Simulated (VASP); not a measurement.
# Si31SbH: results and run times by method

The system is a supercell of composition Si31SbH. A run at the HSE06 level (33 atoms, 1×1×1 shifted k mesh) needed 4.6 min in VASP, with 1 MPI rank on an Intel Xeon. Every run below took under ten minutes.

Cell: 33 atoms, edges of 9.474 Å, angles of 109.5°, 19.84 Å³ per atom. Single points with forces and stress, computed with VASP 6.6.1. Settings: a 1×1×1 shifted k mesh; no spin polarisation; symmetry off. Hardware for each run: 1 MPI rank on an Intel Xeon.
- PBE (plane waves to 400 eV with PAW (H, Sb, Si)): 80 s; gap 1.72 eV, pressure 2.1 GPa, largest force 0.042 eV/Å
- r²SCAN (plane waves to 440 eV with PAW (H, Sb, Si)): 5.2 min; gap 1.97 eV, pressure 0.7 GPa, largest force 0.230 eV/Å
- HSE06 (plane waves to 400 eV with PAW (H, Sb, Si); PRECFOCK = Fast; also fields on a grid): 4.6 min; gap 2.47 eV, pressure 0.0 GPa, largest force 0.268 eV/Å

No ratio to PBE is drawn for r²SCAN or HSE06, since the runs differ in settings. The gap is 0.75 eV wider with HSE06 than with PBE. The times of r²SCAN and HSE06 include a first step with PBE, which took 1.7 min and 76 s.

Each step of the HSE06 run was launched with `mpirun -np 1 vasp_std > vasp.out`.

Times are wall-clock times, each measured once on a host shared with other jobs, which makes it rough. Gaps lie between the cell's highest filled and lowest empty level on the k mesh. The 1×1×1 mesh is coarse, and a denser one would cost more. Results belong to these settings; their convergence is not shown here.
